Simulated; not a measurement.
# CH5BO: results and run times by method

CH5BO has 8 atoms, and is taken here with a charge of +1 and with spin multiplicity 2. A run at the CCSD(T)/def2-TZVPP level (163 basis functions) finished in 95 s, on 2 threads of an Arm Neoverse V2.

Neighbour distances include: C–O 1.50 Å, B–O 1.68 Å, B–C 1.55 Å, O–H 0.96 Å. Single points, run with an electronic-structure code. Settings: unrestricted. Hardware for each run: 2 threads of an Arm Neoverse V2.

| Method | Basis | Energy (hartree) | Correlation energy (hartree) | Wall time | Notes |
| --- | --- | --- | --- | --- | --- |
| PBE-D4 | def2-TZVPP (163 functions) | −140.63316 | – | 4.2 s |  |
| r²SCAN-D4 | def2-TZVPP (163 functions) | −140.72919 | – | 8.5 s |  |
| B3LYP-D4 | def2-TZVPP (163 functions) | −140.81942 | – | 4.7 s |  |
| PBE0-D4 | def2-TZVPP (163 functions) | −140.63939 | – | 4.5 s |  |
| ωB97M-V | def2-TZVPP (163 functions) | −140.73468 | – | 23 s |  |
| B2PLYP | def2-TZVPP (163 functions) | −140.68692 | – | 8.0 s | 3 frozen orbitals |
| MP2 | def2-QZVPP (321 functions) | −140.50308 | −0.52699 | 45 s | 3 frozen orbitals |
| CCSD(T) | def2-TZVPP (163 functions) | −140.51390 | −0.54455 | 95 s | 3 frozen orbitals |

No ratio to PBE-D4/def2-TZVPP is drawn for the higher levels, because of different settings or searches for a lower state.

The CCSD(T)/def2-TZVPP run was launched with `dft run in.yaml --threads 2 --pin off --events-out ev --progress --plain --max-ram 4352MiB`.

Times are wall-clock times, each measured once on a host shared with other jobs, which makes it rough. The times of the program are those of a development build of December 2026. Unless noted, its times include a search for a lower state from other starts. The results hold for the settings shown, and need not be converged.
